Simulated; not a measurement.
# Timings for CrH4: PBE, CCSD(T) and more

CrH4 has 5 atoms, and is taken here with a charge of −1 and with spin multiplicity 4, which need not be its ground state. A run at the CCSD(T)/def2-TZVPD level (84 basis functions) needed 19 s, on 2 threads of an AMD EPYC 7R43 (Zen 3), building on an earlier run. Every run below took under a minute.

Neighbour distances: Cr–H 1.60 Å. Single points, run with an electronic-structure code. Settings: def2-TZVPD (84 functions); unrestricted. Each run used 2 threads of an AMD EPYC 7R43 (Zen 3).

| Method | Energy (hartree) | Correlation energy (hartree) | Wall time | Notes |
| --- | --- | --- | --- | --- |
| PBE-D4 | −1046.55455 | – | 9.5 s | no search from other starts; started from an earlier run |
| r²SCAN-D4 | −1046.76212 | – | 17 s | no search from other starts; started from an earlier run |
| PBE0-D4 | −1046.55685 | – | 54 s |  |
| CCSD(T) | −1045.99680 | −0.50059 | 19 s | 5 frozen orbitals; no search from other starts; started from an earlier run |

No ratio to PBE-D4 is drawn for r²SCAN-D4, PBE0-D4 or CCSD(T), because of different settings or a start from an earlier run. The highest filled level lies above zero in at least one run, where the extra charge is then held only by the finite basis. The T1 diagnostic reaches 0.052, so coupled cluster is less dependable here than usual.

The CCSD(T) run was launched with `dft run in.yaml --threads 2 --pin off --events-out ev --progress --plain --max-ram 4352MiB`.

Times are wall-clock times, each measured once on a shared host, where other jobs can slow it. The program was a development build of December 2026, and later builds may differ in speed. Unless noted, its times include a search for a lower state from other starts. The results hold for the settings shown, and need not be converged.
